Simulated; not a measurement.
# How long does PBE-QIDH take for Co2O2?

Co2O2 has 4 atoms, and is taken here with a charge of −1 and with spin multiplicity 6, which need not be its ground state. A run at the PBE-QIDH/def2-TZVPD level (176 basis functions) needed 2.5 min, on 4 threads of an Intel Xeon at 2.5 GHz, building on an earlier run. Every run below took under five minutes.

Neighbour distances: Co–Co 2.11 Å, Co–O 1.85 Å. Single points, run with an electronic-structure code. Settings: unrestricted; no search from other starts. Hardware for each run: 4 threads of an Intel Xeon at 2.5 GHz.

| Method | Basis | Energy (hartree) | Wall time | Notes |
| --- | --- | --- | --- | --- |
| LDA | def2-TZVPD (176 functions) | −2910.01871 | 8.5 s | started from an earlier run |
| PBE-D4 | def2-TZVPD (176 functions) | −2915.54415 | 15 s | started from an earlier run |
| r²SCAN-D4 | def2-TZVPD (176 functions) | −2916.03966 | 36 s | started from an earlier run |
| HF | STO-3G (46 functions) | −2880.43043 | 8.1 s |  |
| B3LYP-D4 | def2-TZVPD (176 functions) | −2916.19347 | 28 s | started from an earlier run |
| BHLYP-D4 | def2-TZVPD (176 functions) | −2915.89690 | 40 s | started from an earlier run |
| PBE0-D4 | def2-TZVPD (176 functions) | −2915.47533 | 34 s | started from an earlier run |
| PBE-QIDH | def2-TZVPD (176 functions) | −2915.05550 | 2.5 min | 12 frozen orbitals; started from an earlier run |

No ratio to PBE-D4/def2-TZVPD is drawn for the higher levels, because of a start from an earlier run. The highest filled level lies above zero in at least one run, where the extra charge is then held only by the finite basis. ⟨S²⟩ of the unrestricted determinant reaches 11.54, against 8.75 for a pure spin state.

The PBE-QIDH/def2-TZVPD run was launched with `dft run in.yaml --threads 4 --pin off --events-out ev --progress --plain --max-ram 3916MiB`.

Times are wall-clock times, each measured once on a host shared with other jobs, which makes it rough. The times of the program are those of a development build of December 2026. The results hold for the settings shown, and need not be converged.
